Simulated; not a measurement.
# C2H7ClGeO2: results and run times by method

C2H7ClGeO2 (SMILES C[O][Ge]([CH3])([OH])[Cl]) has 13 atoms, and is taken here as neutral and with spin multiplicity 1. A run at the CCSD(T)/def2-TZVPP level (312 basis functions) took 8.0 s, on one NVIDIA H100 GPU and 2 threads of an AMD EPYC 7R13 (Zen 3).

Neighbour distances include: Ge–Cl 2.16 Å, Ge–O 1.75 to 1.76 Å, Ge–C 1.92 Å, C–O 1.41 Å. Single points, run with an electronic-structure code. Each one ran with one NVIDIA H100 GPU and 2 threads of an AMD EPYC 7R13 (Zen 3).

| Method | Basis | Energy (hartree) | Correlation energy (hartree) | HOMO–LUMO gap (eV) | Dipole (D) | Wall time | Notes |
| --- | --- | --- | --- | --- | --- | --- | --- |
| PBE-D4 | def2-TZVPP (312 functions) | −2767.52864 | – | 5.78 | 1.68 | 4.6 s | also forces |
| r²SCAN-D4 | def2-TZVPP (312 functions) | −2768.13893 | – | 6.55 | 1.74 | 5.5 s | also forces |
| PBE0-D4 | def2-TZVPP (312 functions) | −2767.63293 | – | 8.39 | – | 6.0 s |  |
| ωB97M-V | def2-TZVPP (312 functions) | −2768.06790 | – | 12.52 | 1.73 | 8.5 s | also forces |
| ωB97X-V | def2-TZVPP (312 functions) | −2767.96680 | – | 12.94 | – | 6.0 s |  |
| B2PLYP | def2-TZVPP (312 functions) | −2767.62806 | – | – | – | 8.0 s | 18 frozen orbitals |
| MP2 | def2-QZVPP (597 functions) | −2766.30807 | −1.61474 | – | – | 6.0 s | 18 frozen orbitals |
| CCSD(T) | def2-TZVPP (312 functions) | −2765.98800 | −1.36040 | – | – | 8.0 s | 18 frozen orbitals |

No ratio to PBE-D4/def2-TZVPP is drawn for the higher levels, because of different settings or a GPU on a shared host. A busy host probably lengthened the runs of PBE0-D4/def2-TZVPP and B2PLYP/def2-TZVPP.

The CCSD(T)/def2-TZVPP run was launched with `dft run in.yaml --threads 2 --pin off --events-out ev --progress --plain --max-ram 32768MiB --backend cuda --devices 0, --max-vram 18GiB`.

Times are wall-clock times, each measured once on a shared host, where other jobs can slow it. Other jobs may have used the GPU too. The program was a development build of December 2026, and later builds may differ in speed. Unless noted, its times include a search for a lower state from other starts. Results belong to these settings; their convergence is not shown here.
